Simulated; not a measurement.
# How long does CCSD(T) take for C2H4BNO?

C2H4BNO (SMILES NB1CC1=O) has 9 atoms, and is taken here as neutral and with spin multiplicity 1. A run at the CCSD(T)/def2-TZVPP level (211 basis functions) took 1.8 min, on 2 threads of an Arm Neoverse V2. Every run below took under five minutes.

Neighbour distances include: C–O 1.20 Å, B–N 1.37 Å, C–C 1.52 Å, B–C 1.54 to 1.57 Å. Single points, run with an electronic-structure code. Each one ran with 2 threads of an Arm Neoverse V2.

| Method | Basis | Energy (hartree) | Correlation energy (hartree) | HOMO–LUMO gap (eV) | Dipole (D) | Wall time | Notes |
| --- | --- | --- | --- | --- | --- | --- | --- |
| LDA | def2-TZVPP (211 functions) | −231.53019 | – | 1.73 | – | 1.4 s |  |
| BLYP-D4 | def2-TZVPP (211 functions) | −233.45364 | – | 1.87 | – | 2.4 s |  |
| B97M-V | def2-TZVPP (211 functions) | −233.49118 | – | 2.42 | – | 9.5 s |  |
| r²SCAN-D4 | def2-TZVPP (211 functions) | −233.37816 | – | 2.20 | 4.44 | 5.0 s | also forces |
| HF | STO-3G (29 functions) | −229.03453 | – | – | – | 0.10 s |  |
| HSE06-D4 | def2-TZVPP (211 functions) | −233.22707 | – | 3.41 | – | 3.2 s |  |
| LC-ωPBE | def2-TZVPP (211 functions) | −233.34846 | – | 9.28 | – | 2.6 s |  |
| PBE0-D4 | def2-TZVPP (211 functions) | −233.23961 | – | 4.20 | – | 2.9 s |  |
| PBE-QIDH | def2-TZVPP (211 functions) | −233.19229 | – | – | – | 6.0 s | 5 frozen orbitals |
| MP2 | def2-QZVPP (405 functions) | −233.03558 | −0.90775 | – | – | 21 s | 5 frozen orbitals |
| RPA@PBE | def2-TZVPP (211 functions) | −233.40961 | −1.34569 | – | – | 7.0 s | 5 frozen orbitals |
| CCSD(T) | def2-TZVPP (211 functions) | −233.02720 | −0.90973 | – | – | 1.8 min | 5 frozen orbitals |

At the same numerical settings on the same kind of machine, PBE-QIDH/def2-TZVPP took about 4.5 times as long as LDA/def2-TZVPP, RPA@PBE/def2-TZVPP about 5.2 times and CCSD(T)/def2-TZVPP about 80 times. No ratio to LDA/def2-TZVPP is drawn for r²SCAN-D4/def2-TZVPP or MP2/def2-QZVPP, since the runs differ in settings.

The CCSD(T)/def2-TZVPP run was launched with `dft run in.yaml --threads 2 --pin off --events-out ev --progress --plain --max-ram 4352MiB`.

Each time is the wall time of a single run on a shared host, where other jobs can slow it. The times of the program are those of a development build of December 2026. Unless noted, its times include a search for a lower state from other starts. Results belong to these settings; their convergence is not shown here.
